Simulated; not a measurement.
# How long does r²SCAN take for GdAlO3?

The system is a crystal of composition GdAlO3. A run at the r²SCAN level (5 atoms, 8×8×8 k mesh) took 5.2 min, on 1 thread of an Intel Xeon Platinum 8259CL (Cascade Lake).

Cell: 5 atoms, space group P4mm, edges of 3.736, 3.736 and 3.754 Å, angles of 90°, 10.48 Å³ per atom. Single points with populations, computed with an electronic-structure code. Settings: an 8×8×8 k mesh; spin-polarised.

| Method | Basis | Gap (eV) | Pressure (GPa) | Largest force (eV/Å) | Net moment (μB) | Wall time | Hardware | Notes |
| --- | --- | --- | --- | --- | --- | --- | --- | --- |
| LDA | PAW, 420 eV | 1.79 | −12.6 | 0.130 | 7.00 | 64 s | 1 thread, AMD EPYC 9R45 (Zen 5) | also forces, stress, bands on a path, DOS, Bader charges and fields on a grid |
| PBE | PAW, 420 eV | 1.91 | – | – | 7.00 | 10 s | 1 thread, AMD EPYC 9R45 (Zen 5) | started from an earlier run; also analysis of states |
| r²SCAN | PAW, 500 eV | 3.22 | −5.4 | 0.018 | 7.00 | 5.2 min | 1 thread, Intel Xeon Platinum 8259CL (Cascade Lake) | also forces, stress, bands on a path, DOS, Bader charges and fields on a grid |

No ratio to PBE is drawn for r²SCAN, since the runs differ in hardware and settings.

The r²SCAN run was launched with `dft run input.yaml --threads 1 --pin off --max-ram 2560MiB --backend cpu --events-out ev --progress --plain --runs-dir out`.

Each time is the wall time of a single run on a shared host, where other jobs can slow it. The program was a development build of December 2026, and later builds may differ in speed. With spin, its times can include a search for a lower state. Gaps are read on the k mesh, which can miss the band edges. Some runs may not have reached the lowest state. Results belong to these settings; their convergence is not shown here.
